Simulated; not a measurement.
# How long does r²SCAN take for GaSiHOClF?

GaSiHOClF has 6 atoms, and is taken here as neutral and with spin multiplicity 1. A run at the r²SCAN-D4/def2-SVP level (101 basis functions) finished in 3.9 s, on 1 thread of an Arm Neoverse V1.

Neighbour distances include: Ga–Cl 2.69 Å, Ga–O 2.04 Å, Si–Cl 2.12 Å, Si–F 1.60 Å. Single points, run with an electronic-structure code. Each run used 1 thread of an Arm Neoverse V1.

| Method | Basis | Energy (hartree) | HOMO–LUMO gap (eV) | Wall time | Notes |
| --- | --- | --- | --- | --- | --- |
| r²SCAN-D4 | def2-SVP (101 functions) | −2849.64997 | 4.71 | 3.9 s | no search from other starts |
| HF | STO-3G (47 functions) | −2813.58347 | – | 2.2 s |  |

No cost ratio is given, since the runs differ in settings.

The r²SCAN-D4/def2-SVP run was launched with `dft run input.yaml --threads 1 --pin off --max-ram 2610MiB --events-out events.jsonl --progress --plain --runs-dir runs`.

Each time is the wall time of a single run on a shared host, where other jobs can slow it. The times of the program are those of a development build of December 2026. Unless noted, its times include a search for a lower state from other starts. Results belong to these settings; their convergence is not shown here.
